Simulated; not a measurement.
# C2H5NO: results and run times by method

C2H5NO (SMILES C#N.CO) has 9 atoms, and is taken here as neutral and with spin multiplicity 1. A run at the CCSD(T)/def2-TZVPPD level (236 basis functions) finished in 91 s, on 4 threads of an Arm Neoverse V1. Every run below took under five minutes.

Neighbour distances: C–O 1.42 Å, C–N 1.15 Å, O–H 0.96 Å, C–H 1.08 to 1.09 Å. No bond of normal length joins CH4O and CHN, which come within 1.96 Å. Single points, run with an electronic-structure code. Each run used 4 threads of an Arm Neoverse V1.

| Method | Basis | Energy (hartree) | Correlation energy (hartree) | HOMO–LUMO gap (eV) | Wall time | Notes |
| --- | --- | --- | --- | --- | --- | --- |
| PBE-D4 | def2-TZVPPD (236 functions) | −208.99330 | – | – | 1.6 s |  |
| revPBE-D4 | def2-TZVPPD (236 functions) | −209.19526 | – | – | 1.6 s |  |
| B97M-V | def2-TZVPPD (236 functions) | −209.20747 | – | – | 6.5 s |  |
| r²SCAN-D4 | def2-TZVPPD (236 functions) | −209.12145 | – | – | 3.2 s |  |
| HF | STO-3G (25 functions) | −205.23111 | – | – | 0.10 s |  |
| HSE06-D4 | def2-TZVPPD (236 functions) | −208.98774 | – | – | 2.5 s |  |
| PBE0-D4 | def2-TZVPPD (236 functions) | −208.99888 | – | 8.61 | 2.3 s |  |
| ωB97M-V | def2-TZVPPD (236 functions) | −209.16193 | – | – | 6.5 s |  |
| B2PLYP | def2-TZVPPD (236 functions) | −209.08741 | – | – | 4.3 s | 4 frozen orbitals |
| MP2 | def2-QZVPPD (420 functions) | −208.85109 | −0.82646 | – | 17 s | 4 frozen orbitals |
| CCSD(T) | def2-TZVPPD (236 functions) | −208.84694 | −0.83110 | – | 91 s | 4 frozen orbitals |

At the same numerical settings on the same kind of machine, ωB97M-V/def2-TZVPPD took about 4.2 times as long as PBE-D4/def2-TZVPPD, B2PLYP/def2-TZVPPD about 2.8 times and CCSD(T)/def2-TZVPPD about 58 times. No ratio to PBE-D4/def2-TZVPPD is drawn for MP2/def2-QZVPPD, since the runs differ in settings.

The CCSD(T)/def2-TZVPPD run was launched with `dft run in.yaml --threads 4 --pin off --events-out ev --progress --plain --max-ram 9574MiB`.

Each time is the wall time of a single run on a host shared with other jobs, which makes it rough. The program was a development build of December 2026, and later builds may differ in speed. Unless noted, its times include a search for a lower state from other starts. The results hold for the settings shown, and need not be converged.
